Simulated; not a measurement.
# The cost of calculations on C3H9BO3

C3H9BO3 (SMILES CC(C)OB(O)O) has 16 atoms, and is taken here as neutral and with spin multiplicity 3, which need not be its ground state. A run at the PBE0/def2-SVPD level (221 basis functions) took 20 s, on 4 threads of an Arm Neoverse V2. Every run below took under a minute.

Neighbour distances include: C–O 1.43 Å, B–O 1.36 to 1.37 Å, C–C 1.52 to 1.53 Å, O–H 0.96 to 0.97 Å. Single point, run with an electronic-structure code. Settings: def2-SVPD (221 functions); unrestricted. PBE0 took 20 s on 4 threads of an Arm Neoverse V2. Result: energy −369.49347 hartree.

Another geometry was used too. Neighbour distances include: C–O 1.42 Å, B–O 1.36 to 1.37 Å, C–C 1.53 Å, O–H 0.96 Å. Single point, run with an electronic-structure code. Settings: def2-SVP (143 functions); unrestricted; no search from other starts. r²SCAN-D4 took 4.8 s on 4 threads of an Arm Neoverse V2. Result: energy −369.65074 hartree.

The PBE0/def2-SVPD run was launched with `dft run input.yaml --threads 4 --pin off --max-ram 7830MiB --events-out events.jsonl --progress --plain --runs-dir runs`.

Each time is the wall time of a single run on a shared host, where other jobs can slow it. The program was a development build of December 2026, and later builds may differ in speed. Unless noted, its times include a search for a lower state from other starts. The results hold for the settings shown, and need not be converged.
